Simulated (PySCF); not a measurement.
# Timings for C4H11BO2: WP04 and PBE0

C4H11BO2 (SMILES CC(C)(C)B(O)O) has 18 atoms, and is taken here as neutral and with spin multiplicity 1. An NMR calculation at the PBE0/pcSseg-1 level (174 basis functions) took 29 s in PySCF, on 1 thread of an Arm Neoverse V2. Every run below took under a minute.

Neighbour distances include: B–O 1.36 to 1.37 Å, C–C 1.53 Å, B–C 1.59 Å, O–H 0.96 Å. NMR calculations, computed with PySCF 2.14.0 (with in-house routines). Settings: pcSseg-1 (174 functions); density fitting. Each one ran with 1 thread of an Arm Neoverse V2.

| Method | Mean C shielding (ppm) | Mean H shielding (ppm) | HOMO–LUMO gap (eV) | Wall time | Notes |
| --- | --- | --- | --- | --- | --- |
| PBE0 | 159.1 | 29.80 | 9.11 | 29 s | also field gradients and fields on a grid |
| WP04 | 146.2 | 30.12 | 8.81 | 23 s |  |

No cost ratio is given, since the runs differ in settings.

Times are wall-clock times, each measured once on a shared host, where other jobs can slow it. Results belong to these settings; their convergence is not shown here.
